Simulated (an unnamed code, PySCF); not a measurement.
# C4H8ClF at 4 levels of theory: results, times and hardware

C4H8ClF (SMILES CC(F)C(C)Cl) has 14 atoms, and is taken here as neutral and with spin multiplicity 1. A run at the CCSD(T)/def2-SVP level (128 basis functions) finished in 23 s in the unnamed code, on 2 threads of an Intel Xeon at 2.7 GHz.

Neighbour distances: C–Cl 1.82 Å, C–F 1.40 Å, C–C 1.52 to 1.54 Å, C–H 1.11 Å. Single points, computed with the unnamed code. Each one ran with 2 threads of an Intel Xeon at 2.7 GHz.
- MP2 (def2-TZVPP, 309 functions; 10 frozen orbitals): 12 s; energy −716.32366 hartree, correlation energy −1.13611 hartree
- CCSD(T) (def2-SVP, 128 functions; 10 frozen orbitals): 23 s; energy −715.71513 hartree, correlation energy −0.98109 hartree

No ratio is drawn from the two times, since the runs differ in settings.

Another geometry was used too. Neighbour distances: C–Cl 1.79 Å, C–F 1.39 Å, C–C 1.52 to 1.53 Å, C–H 1.09 to 1.10 Å. TDDFT calculation with polarisability, computed with PySCF 2.14.0 (with in-house routines). Settings: def2-SVPD (194 functions); density fitting; PBE0 (6 singlets and 2 triplets). Result: lowest singlet excitation 7.37 eV, HOMO–LUMO gap 9.01 eV.

Neighbour distances: C–Cl 1.79 Å, C–F 1.39 Å, C–C 1.52 to 1.53 Å, C–H 1.09 to 1.10 Å. Single point, run with the unnamed code. Settings: def2-SVP (128 functions); no search from other starts. r²SCAN-D4 took 2.1 s on 2 threads of an Intel Xeon at 2.7 GHz. Result: energy −716.78575 hartree.

The CCSD(T)/def2-SVP run was launched with `dft run input.yaml --threads 2 --pin off --max-ram 4350MiB --events-out events.jsonl --progress --plain --runs-dir runs`.

Times are wall-clock times, each measured once on a shared host, where other jobs can slow it. The times of the unnamed code are those of a development build of December 2026. Unless noted, its times include a search for a lower state from other starts. The results hold for the settings shown, and need not be converged.
